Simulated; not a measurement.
# CHOSi2: results and run times by method

CHOSi2 (SMILES O=[Si-]C=[Si]) has 5 atoms, and is taken here with a charge of −1 and with spin multiplicity 3, which need not be its ground state. A run at the r²SCAN-D4/def2-SVPD level (99 basis functions) finished in 2.6 s, on 1 thread of an Intel Xeon 6975P-C (Granite Rapids). Every run below took under ten seconds.

Neighbour distances: Si–O 1.55 Å, Si–C 1.81 to 1.82 Å, C–H 1.12 Å. Single points, computed with an electronic-structure code. Settings: unrestricted. Each one ran with 1 thread of an Intel Xeon 6975P-C (Granite Rapids).
- r²SCAN-D4 (def2-SVPD, 99 functions; no search from other starts): 2.6 s; energy −692.51280 hartree
- HF (STO-3G, 29 functions): 0.62 s; energy −682.65879 hartree

No ratio is drawn from the two times, since the runs differ in settings. The highest filled level lies above zero in at least one run, where the extra charge is then held only by the finite basis.

The r²SCAN-D4/def2-SVPD run was launched with `dft run input.yaml --threads 1 --pin off --max-ram 2610MiB --events-out events.jsonl --progress --plain --runs-dir runs`.

Each time is the wall time of a single run on a host shared with other jobs, which makes it rough. The times of the program are those of a development build of December 2026. Unless noted, its times include a search for a lower state from other starts. The results hold for the settings shown, and need not be converged.
